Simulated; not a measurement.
# How long does CCSDT(Q) take for P2H2?

P2H2 has 4 atoms, and is taken here as neutral and with spin multiplicity 5, which need not be its ground state. A run at the CCSDT(Q)/cc-pVTZ level (96 basis functions) took 30 s, on one NVIDIA H100 GPU and 2 threads of an AMD EPYC 7R13 (Zen 3). Every run below took under a minute.

Neighbour distances: P–P 2.16 Å, P–H 1.43 Å. Single points, computed with an electronic-structure code.

| Method | Basis | Energy (hartree) | Correlation energy (hartree) | Wall time | Hardware | Notes |
| --- | --- | --- | --- | --- | --- | --- |
| PBE | cc-pVTZ (96 functions) | −683.35480 | – | 8.0 s | 1 × NVIDIA H100 + 2 threads, AMD EPYC 7R13 (Zen 3) | unrestricted |
| r²SCAN | cc-pVTZ (96 functions) | −683.62221 | – | 8.0 s | 1 × NVIDIA H100 + 2 threads, AMD EPYC 7R13 (Zen 3) | unrestricted |
| HF | cc-pVTZ (96 functions) | −682.44551 | – | 2.3 s | 1 thread, AMD EPYC 7R13 (Zen 3) | unrestricted |
| B3LYP | cc-pVTZ (96 functions) | −683.70658 | – | 4.8 s | 1 × NVIDIA H100 + 2 threads, AMD EPYC 7R13 (Zen 3) | unrestricted |
| PBE0 | cc-pVTZ (96 functions) | −683.41277 | – | 7.0 s | 1 × NVIDIA H100 + 2 threads, AMD EPYC 7R13 (Zen 3) | unrestricted |
| ωB97M-V | cc-pVTZ (96 functions) | −683.60923 | – | 6.5 s | 1 × NVIDIA H100 + 2 threads, AMD EPYC 7R13 (Zen 3) | unrestricted |
| B2PLYP | cc-pVTZ (96 functions) | −683.41533 | – | 2.6 s | 1 × NVIDIA H100 + 2 threads, AMD EPYC 7R13 (Zen 3) | 10 frozen orbitals; unrestricted |
| MP2 | cc-pVDZ (46 functions) | −682.60465 | −0.19852 | 1.3 s | 1 thread, Arm Neoverse V1 | 10 frozen orbitals; restricted open-shell; also forces |
| RPA@PBE | cc-pVTZ (96 functions) | −682.90912 | −0.49098 | 6.5 s | 1 × NVIDIA H100 + 2 threads, AMD EPYC 7R13 (Zen 3) | 10 frozen orbitals; unrestricted |
| CCSD(T) | cc-pVTZ (96 functions) | −682.74595 | −0.30043 | 12 s | 1 × NVIDIA H100 + 2 threads, AMD EPYC 7R13 (Zen 3) | 10 frozen orbitals; unrestricted |
| CCSD(T) | def2-QZVPP (200 functions) | −682.77891 | −0.32033 | 40 s | 4 threads, Arm Neoverse V2 | 10 frozen orbitals; unrestricted |
| CCSDT | cc-pVDZ (46 functions) | −682.65161 | −0.24547 | 16 s | 1 thread, Arm Neoverse V1 | 10 frozen orbitals; restricted open-shell |
| CCSDT(Q) | cc-pVTZ (96 functions) | −682.74894 | −0.30342 | 30 s | 1 × NVIDIA H100 + 2 threads, AMD EPYC 7R13 (Zen 3) | 10 frozen orbitals; unrestricted |

No ratio to PBE/cc-pVTZ is drawn for the higher levels, because of different hardware or settings or searches for a lower state. CCSDT(Q)/cc-pVTZ lies 2.99 millihartree below CCSD(T)/cc-pVTZ.

The CCSDT(Q)/cc-pVTZ run was launched with `dft run in.yaml --threads 2 --pin off --events-out ev --progress --plain --max-ram 24576MiB --backend cuda --devices 0, --max-vram 18GiB`.

Times are wall-clock times, each measured once on a host shared with other jobs, which makes it rough. Other jobs may have used the GPU too. The program was a development build of December 2026, and later builds may differ in speed. Unless noted, its times include a search for a lower state from other starts. Results belong to these settings; their convergence is not shown here.
